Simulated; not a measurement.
# C3H7B: results and run times by method

C3H7B has 11 atoms, and is taken here as neutral and with spin multiplicity 1. A run at the CCSD(T)/def2-TZVPP level (222 basis functions) finished in 1.8 min, on 2 threads of an Arm Neoverse V1. Every run below took under five minutes.

Neighbour distances: C–C 1.58 Å, B–C 1.55 to 1.87 Å, C–H 1.09 Å, B–H 1.20 Å. Single points, computed with an electronic-structure code. Each run used 2 threads of an Arm Neoverse V1.

| Method | Basis | Energy (hartree) | Correlation energy (hartree) | HOMO–LUMO gap (eV) | Dipole (D) | Wall time | Notes |
| --- | --- | --- | --- | --- | --- | --- | --- |
| LDA | def2-TZVPP (222 functions) | −141.97154 | – | 5.02 | – | 1.7 s |  |
| revPBE-D4 | def2-TZVPP (222 functions) | −143.36760 | – | 5.20 | – | 2.8 s |  |
| B97M-V | def2-TZVPP (222 functions) | −143.40462 | – | 5.75 | – | 14 s |  |
| r²SCAN-D4 | def2-TZVPP (222 functions) | −143.29432 | – | 5.78 | 1.09 | 7.0 s | also forces |
| BHLYP-D4 | def2-TZVPP (222 functions) | −143.30307 | – | 9.59 | – | 3.7 s |  |
| HSE06-D4 | def2-TZVPP (222 functions) | −143.19935 | – | 6.62 | – | 3.8 s |  |
| PBE0-D4 | def2-TZVPP (222 functions) | −143.20943 | – | 7.40 | – | 3.3 s |  |
| PBE-QIDH | def2-TZVPP (222 functions) | −143.18277 | – | – | – | 7.0 s | 4 frozen orbitals |
| MP2 | def2-SVPD (136 functions) | −142.74369 | −0.52904 | – | – | 1.6 s | 4 frozen orbitals |
| RPA@PBE | def2-TZVPP (222 functions) | −143.38220 | −1.05243 | – | – | 6.5 s | 4 frozen orbitals |
| CCSD(T) | def2-TZVPP (222 functions) | −143.05031 | −0.68575 | – | – | 1.8 min | 4 frozen orbitals |

On like hardware and at like settings, PBE-QIDH/def2-TZVPP took about 4.1 times as long as LDA/def2-TZVPP, RPA@PBE/def2-TZVPP about 3.8 times and CCSD(T)/def2-TZVPP about 63 times. No ratio to LDA/def2-TZVPP is drawn for r²SCAN-D4/def2-TZVPP or MP2/def2-SVPD, since the runs differ in settings.

The CCSD(T)/def2-TZVPP run was launched with `dft run in.yaml --threads 2 --pin off --events-out ev --progress --plain --max-ram 4352MiB`.

Times are wall-clock times, each measured once on a host shared with other jobs, which makes it rough. The program was a development build of December 2026, and later builds may differ in speed. Unless noted, its times include a search for a lower state from other starts. The results hold for the settings shown, and need not be converged.
